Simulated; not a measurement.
# The cost of calculations on V2N2

V2N2 has 4 atoms, and is taken here as neutral and with spin multiplicity 5, which need not be its ground state. A run at the RPA@PBE/def2-TZVP level (152 basis functions) took 6.0 s, on 4 threads of an Arm Neoverse V1, building on an earlier run. Every run below took under a minute.

Neighbour distances: V–V 2.21 Å, V–N 1.90 Å, N–N 1.38 Å. Single points, computed with an electronic-structure code. Settings: unrestricted; no search from other starts. Each one ran with 4 threads of an Arm Neoverse V1.

| Method | Basis | Energy (hartree) | Correlation energy (hartree) | Wall time | Notes |
| --- | --- | --- | --- | --- | --- |
| LDA | def2-TZVP (152 functions) | −1992.34335 | – | 2.1 s | started from an earlier run |
| PBE-D4 | def2-TZVP (152 functions) | −1996.90888 | – | 3.9 s | started from an earlier run |
| r²SCAN-D4 | def2-TZVP (152 functions) | −1997.32725 | – | 26 s | started from an earlier run |
| HF | STO-3G (46 functions) | −1973.58197 | – | 1.2 s |  |
| LC-ωPBE | def2-TZVP (152 functions) | −1996.92476 | – | 15 s | started from an earlier run |
| PBE0-D4 | def2-TZVP (152 functions) | −1996.86316 | – | 16 s | started from an earlier run |
| ωB97X-V | def2-TZVP (152 functions) | −1997.06150 | – | 54 s | started from an earlier run |
| RPA@PBE | def2-TZVP (152 functions) | −1996.19924 | −1.97652 | 6.0 s | 12 frozen orbitals; started from an earlier run |

No ratio to PBE-D4/def2-TZVP is drawn for the higher levels, because of a start from an earlier run. ⟨S²⟩ of the unrestricted determinant reaches 7.46, against 6.00 for a pure spin state.

The RPA@PBE/def2-TZVP run was launched with `dft run in.yaml --threads 4 --pin off --events-out ev --progress --plain --max-ram 3916MiB`.

Each time is the wall time of a single run on a shared host, where other jobs can slow it. The times of the program are those of a development build of December 2026. Results belong to these settings; their convergence is not shown here.
